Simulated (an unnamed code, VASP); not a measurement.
# Timings for OsF2: PBE, HSE06 and more

The system is a slab of composition OsF2. A run at the HSE06 level (3 atoms, 9×9×1 k mesh) took 56 s in the unnamed code, on one NVIDIA H100 GPU and 2 threads of an AMD EPYC 7R13 (Zen 3).

Cell: 3 atoms, edges of 2.621, 2.621 and 30.752 Å, angles of 90°, 90° and 120°. Single points with forces, stress and fields on a grid, computed with the unnamed code. Settings: no spin polarisation.

| Method | Basis | k mesh | Gap (eV) | Largest force (eV/Å) | Wall time | Hardware | Notes |
| --- | --- | --- | --- | --- | --- | --- | --- |
| PBE | PAW, 420 eV | 12×12×1 | none | 0.407 | 5.1 s | 2 threads, AMD EPYC 7R13 (Zen 3) | also bands on a path |
| r²SCAN | PAW, 500 eV | 12×12×1 | none | 0.003 | 9.5 s | 2 threads, AMD EPYC 7R13 (Zen 3) | also bands on a path |
| HSE06 | PAW, 420 eV | 9×9×1 | none | 0.227 | 56 s | 1 × NVIDIA H100 + 2 threads, AMD EPYC 7R13 (Zen 3) |  |

No ratio to PBE is drawn for r²SCAN or HSE06, since the runs differ in hardware or settings.

Another structure of this composition, at the start: 3 atoms, edges of 2.650, 2.650 and 28.709 Å, angles of 90°, 90° and 120°. Relaxation of the atoms and part of the cell, computed with the unnamed code. Further output: fields on a grid. Settings: plane waves to 500 eV with PAW; a 12×12×1 k mesh; no spin polarisation. r²SCAN took 34 s on one NVIDIA H100 GPU and 2 threads of an AMD EPYC 7R13 (Zen 3). Result: no gap.

Cell: 3 atoms, edges of 2.621, 2.621 and 30.752 Å, angles of 90°, 90° and 120°. Single points with forces and stress, run with VASP 6.6.1. Settings: plane waves to 520 eV with PAW (F, Os); no spin polarisation.

| Method | k mesh | Gap (eV) | Largest force (eV/Å) | Hardware | Notes |
| --- | --- | --- | --- | --- | --- |
| PBE | 12×12×1 | none | 0.464 | 1 MPI rank, Intel Xeon 6975P-C (Granite Rapids) |  |
| r²SCAN | 12×12×1 | none | 0.090 | 1 MPI rank, Intel Xeon 6975P-C (Granite Rapids) |  |
| HSE06 | 9×9×1 | none | 0.147 | 1 MPI rank, Intel Xeon | also fields on a grid |

Each step of the HSE06 (VASP) run was launched with `mpirun -np 1 vasp_std > vasp.out`.

Each time is the wall time of a single run on a shared host, where other jobs can slow it. Other jobs may have used the GPU too. The times of the unnamed code are those of a development build of December 2026. Results belong to these settings; their convergence is not shown here.
